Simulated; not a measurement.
# C2H6O: results and run times by method

C2H6O has 9 atoms, and is taken here as neutral and with spin multiplicity 1. A run at the CCSD(T)/def2-TZVPP level (177 basis functions) took 22 s, on 2 threads of an Intel Xeon Platinum 8223CL.

Neighbour distances: C–C 1.33 Å, O–H 0.96 Å, C–H 1.08 Å. No bond of normal length joins H2O and C2H4, which come within 2.45 Å. Single points, computed with an electronic-structure code. Hardware for each run: 2 threads of an Intel Xeon Platinum 8223CL.

| Method | Basis | Energy (hartree) | Correlation energy (hartree) | HOMO–LUMO gap (eV) | Wall time | Notes |
| --- | --- | --- | --- | --- | --- | --- |
| BLYP-D4 | def2-TZVPP (177 functions) | −155.03577 | – | – | 1.4 s |  |
| PBE-D4 | def2-TZVPP (177 functions) | −154.88943 | – | – | 1.4 s |  |
| B97M-V | def2-TZVPP (177 functions) | −155.05787 | – | – | 4.6 s |  |
| r²SCAN-D4 | def2-TZVPP (177 functions) | −154.99108 | – | – | 2.1 s |  |
| HF | STO-3G (21 functions) | −152.03730 | – | – | 0.10 s |  |
| B3LYP-D4 | def2-TZVPP (177 functions) | −155.10006 | – | – | 1.8 s |  |
| PBE0-D4 | def2-TZVPP (177 functions) | −154.90116 | – | 8.03 | 1.9 s |  |
| ωB97M-V | def2-TZVPP (177 functions) | −155.00606 | – | – | 4.4 s |  |
| B2PLYP | def2-TZVPP (177 functions) | −154.95776 | – | – | 3.0 s | 3 frozen orbitals |
| MP2 | def2-QZVPP (351 functions) | −154.77918 | −0.64148 | – | 13 s | 3 frozen orbitals |
| RPA@PBE | def2-TZVPP (177 functions) | −155.08219 | −0.97928 | – | 3.2 s | 3 frozen orbitals |
| CCSD(T) | def2-TZVPP (177 functions) | −154.78106 | −0.65126 | – | 22 s | 3 frozen orbitals |

With matching settings and hardware, B2PLYP/def2-TZVPP took about 2.2 times as long as PBE-D4/def2-TZVPP, RPA@PBE/def2-TZVPP about 2.3 times and CCSD(T)/def2-TZVPP about 16 times. No ratio to PBE-D4/def2-TZVPP is drawn for MP2/def2-QZVPP, since the runs differ in settings.

The CCSD(T)/def2-TZVPP run was launched with `dft run in.yaml --threads 2 --pin off --events-out ev --progress --plain --max-ram 4352MiB`.

Each time is the wall time of a single run on a shared host, where other jobs can slow it. The program was a development build of December 2026, and later builds may differ in speed. Unless noted, its times include a search for a lower state from other starts. The results hold for the settings shown, and need not be converged.
